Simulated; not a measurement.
What PBE and r²SCAN cost for W6Sn

The system is a crystal of composition W6Sn. A run at the r²SCAN level (14 atoms, 8×8×8 k mesh) needed 3.9 min, on 1 thread of an Arm Neoverse V1. Every run below took under five minutes.

Starting cell: 14 atoms, space group I4/mcm, edges of 7.485 Å, angles of 96.6°, 96.6° and 140.4°, 17.96 Å³ per atom. Relaxation of cell and atoms, run with an electronic-structure code. Settings: plane waves to 420 eV with PAW; a 4×4×4 k mesh; no spin polarisation. PBE took 3.6 min on 1 thread of an Arm Neoverse V1. Result: relaxed volume 17.70 Å³/atom, no gap.

Another cell: 14 atoms, space group I4/mcm, edges of 7.501 Å, angles of 96.2°, 96.2° and 141.5°, 17.70 Å³ per atom. Single point with forces and stress, computed with an electronic-structure code. Settings: plane waves to 500 eV with PAW; an 8×8×8 k mesh; no spin polarisation. r²SCAN took 3.9 min on 1 thread of an Arm Neoverse V1. Result: no gap, pressure −4.1 GPa, largest force 0.149 eV/Å.

The r²SCAN run was launched with:
    dft run input.yaml --threads 1 --pin off --max-ram 2560MiB --backend cpu --events-out ev --progress --plain --runs-dir out

Times are wall-clock times, each measured once on a shared host, where other jobs can slow it. The times of the program are those of a development build of December 2026. Results belong to these settings; their convergence is not shown here.
